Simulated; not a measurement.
C3H5Mg at 2 levels of theory: results, times and hardware

C3H5Mg (SMILES [Mg][CH]1CC1) has 9 atoms, and is taken here as neutral and with spin multiplicity 2. A run at the r²SCAN-D4/def2-SVP level (85 basis functions) took 2.5 s, on 2 threads of an Arm Neoverse V2. Every run below took under ten seconds.

Neighbour distances: Mg–C 2.14 Å, C–C 1.49 to 1.50 Å, C–H 1.08 to 1.10 Å. Single points, computed with an electronic-structure code. Settings: unrestricted. Each one ran with 2 threads of an Arm Neoverse V2.

Method     Basis                    Energy (hartree)  Wall time  Notes
r²SCAN-D4  def2-SVP (85 functions)  −317.06283        2.5 s      no search from other starts
HF         STO-3G (29 functions)    −312.11859        0.10 s

No cost ratio is given, since the runs differ in settings.

The r²SCAN-D4/def2-SVP run was launched with:
    dft run input.yaml --threads 2 --pin off --max-ram 4350MiB --events-out events.jsonl --progress --plain --runs-dir runs

Times are wall-clock times, each measured once on a host shared with other jobs, which makes it rough. The program was a development build of December 2026, and later builds may differ in speed. Unless noted, its times include a search for a lower state from other starts. Results belong to these settings; their convergence is not shown here.
